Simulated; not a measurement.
What r²SCAN and CCSD(T) cost for C5H6OSSi

C5H6OSSi (SMILES O=Cc1csc([SiH3])c1) has 14 atoms, and is taken here as neutral and with spin multiplicity 1. A run at the CCSD(T)/def2-SVP level (150 basis functions) needed 71 s, on 2 threads of an Arm Neoverse V2. Every run below took under five minutes.

Neighbour distances include: C–S 1.72 to 1.75 Å, Si–C 1.88 Å, C–O 1.21 Å, C–C 1.38 to 1.47 Å. Single points, run with an electronic-structure code. Each one ran with 2 threads of an Arm Neoverse V2.

Method   Basis                       Energy (hartree)  Correlation energy (hartree)  Wall time  Notes
MP2      def2-TZVPP (354 functions)  −955.57341        −1.31081                      26 s       16 frozen orbitals
CCSD(T)  def2-SVP (150 functions)    −954.87515        −1.15925                      71 s       16 frozen orbitals

No cost ratio is given, since the runs differ in settings.

Another geometry was used too. Neighbour distances include: C–S 1.70 to 1.74 Å, Si–C 1.88 Å, C–O 1.21 Å, C–C 1.36 to 1.46 Å. Single point, computed with an electronic-structure code. Settings: def2-SVP (150 functions); no search from other starts. r²SCAN-D4 took 4.5 s on 2 threads of an Arm Neoverse V2. Result: energy −956.41629 hartree, HOMO–LUMO gap 3.65 eV.

The CCSD(T)/def2-SVP run was launched with:
    dft run input.yaml --threads 2 --pin off --max-ram 5220MiB --events-out events.jsonl --progress --plain --runs-dir runs

Each time is the wall time of a single run on a shared host, where other jobs can slow it. The program was a development build of December 2026, and later builds may differ in speed. Unless noted, its times include a search for a lower state from other starts. Results belong to these settings; their convergence is not shown here.
